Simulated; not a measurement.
# C10H15Cl3Hf: results and run times by method

C10H15Cl3Hf has 29 atoms, and is taken here with a charge of +1 and with spin multiplicity 2. A run at the PBE0-D4/def2-SVP level (301 basis functions) took 2.1 min, on 4 threads of an Arm Neoverse V1. Every run below took under five minutes.

Neighbour distances: Hf–Cl 2.38 Å, Hf–C 2.49 to 2.51 Å, C–C 1.44 to 1.50 Å, C–H 1.11 Å. Single points, computed with an electronic-structure code. Settings: def2-SVP (301 functions); unrestricted; no search from other starts; core potential. Each run used 4 threads of an Arm Neoverse V1.
- PBE-D4 (started from an earlier run): 64 s; energy −1816.97370 hartree
- PBE0-D4: 2.1 min; energy −1817.10969 hartree

No cost ratio is given, since the runs differ in settings.

The PBE0-D4 run was launched with `dft run in.yaml --threads 4 --pin off --events-out ev --progress --plain --max-ram 6963MiB`.

Times are wall-clock times, each measured once on a shared host, where other jobs can slow it. The program was a development build of December 2026, and later builds may differ in speed. Results belong to these settings; their convergence is not shown here.
